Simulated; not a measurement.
How long does CCSD(T) take for C2H7ISi?

C2H7ISi (SMILES C[SiH](C)I) has 11 atoms, and is taken here as neutral and with spin multiplicity 1. A run at the CCSD(T)/def2-TZVPP level (252 basis functions) took 3.8 min, on 4 threads of an Arm Neoverse V2.

Neighbour distances: Si–I 2.46 Å, Si–C 1.86 Å, Si–H 1.49 Å, C–H 1.09 Å. Single points, computed with an electronic-structure code. Settings: core potential. Each run used 4 threads of an Arm Neoverse V2.

Method     Basis                       Energy (hartree)  Correlation energy (hartree)  HOMO–LUMO gap (eV)  Dipole (D)  Wall time  Notes
LDA        def2-TZVPP (252 functions)  −665.37475        –                             5.25                –           1.4 s
BLYP-D4    def2-TZVPP (252 functions)  −667.63572        –                             5.29                –           2.3 s
B97M-V     def2-TZVPP (252 functions)  −667.64785        –                             5.97                –           12 s
r²SCAN-D4  def2-TZVPP (252 functions)  −667.77534        –                             5.98                2.33        6.0 s      also forces
BHLYP-D4   def2-TZVPP (252 functions)  −667.64622        –                             9.23                –           3.7 s
HSE06-D4   def2-TZVPP (252 functions)  −667.51842        –                             6.57                –           3.8 s
PBE0-D4    def2-TZVPP (252 functions)  −667.53251        –                             7.34                –           3.5 s
PBE-QIDH   def2-TZVPP (252 functions)  −667.27940        –                             –                   –           7.0 s      11 frozen orbitals
MP2        def2-QZVPP (476 functions)  −666.71452        −1.18418                      –                   –           24 s       11 frozen orbitals
RPA@PBE    def2-TZVPP (252 functions)  −666.93700        −1.46446                      –                   –           7.0 s      11 frozen orbitals
CCSD(T)    def2-TZVPP (252 functions)  −666.53822        −1.02195                      –                   –           3.8 min    11 frozen orbitals

At the same numerical settings on the same kind of machine, PBE-QIDH/def2-TZVPP took about 5.0 times as long as LDA/def2-TZVPP, RPA@PBE/def2-TZVPP about 5.0 times and CCSD(T)/def2-TZVPP about 160 times. No ratio to LDA/def2-TZVPP is drawn for r²SCAN-D4/def2-TZVPP or MP2/def2-QZVPP, since the runs differ in settings.

The CCSD(T)/def2-TZVPP run was launched with:
    dft run in.yaml --threads 4 --pin off --events-out ev --progress --plain --max-ram 10444MiB

Times are wall-clock times, each measured once on a shared host, where other jobs can slow it. The program was a development build of December 2026, and later builds may differ in speed. Unless noted, its times include a search for a lower state from other starts. The results hold for the settings shown, and need not be converged.
